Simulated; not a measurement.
# The cost of calculations on Zr2CuS4

The system is a crystal of composition Zr2CuS4. A run at the r²SCAN level (14 atoms, 6×6×6 k mesh) finished in 41 s, on 1 thread of an Intel Xeon 6975P-C (Granite Rapids). Every run below took under a minute.

Cell: 14 atoms, space group Fd-3m, edges of 7.355 Å, angles of 60°, 20.09 Å³ per atom. Single points with forces, stress, populations and field gradients, computed with an electronic-structure code. Settings: a 6×6×6 k mesh; no spin polarisation. Hardware for each run: 1 thread of an Intel Xeon 6975P-C (Granite Rapids).

| Method | Basis | Gap (eV) | Pressure (GPa) | Largest force (eV/Å) | Wall time |
| --- | --- | --- | --- | --- | --- |
| PBE | PAW, 420 eV | none | 0.9 | 0.008 | 20 s |
| r²SCAN | PAW, 500 eV | none | 0.1 | 0.010 | 41 s |

No cost ratio is given, since the runs differ in settings.

Starting cell: 14 atoms, space group Fd-3m, edges of 7.338 Å, angles of 60°, 19.96 Å³ per atom. Relaxation of cell and atoms, run with an electronic-structure code. Settings: plane waves to 500 eV with PAW (an earlier set); a 6×6×6 k mesh; no spin polarisation. r²SCAN took 31 s on 4 threads of an AMD EPYC 9R45 (Zen 5). Result: relaxed volume 20.13 Å³/atom, no gap.

The r²SCAN (single point) run was launched with `dft run input.yaml --threads 1 --pin off --max-ram 2560MiB --backend cpu --events-out ev --progress --plain --runs-dir out`.

Times are wall-clock times, each measured once on a host shared with other jobs, which makes it rough. The times of the program are those of a development build of December 2026. The results hold for the settings shown, and need not be converged.
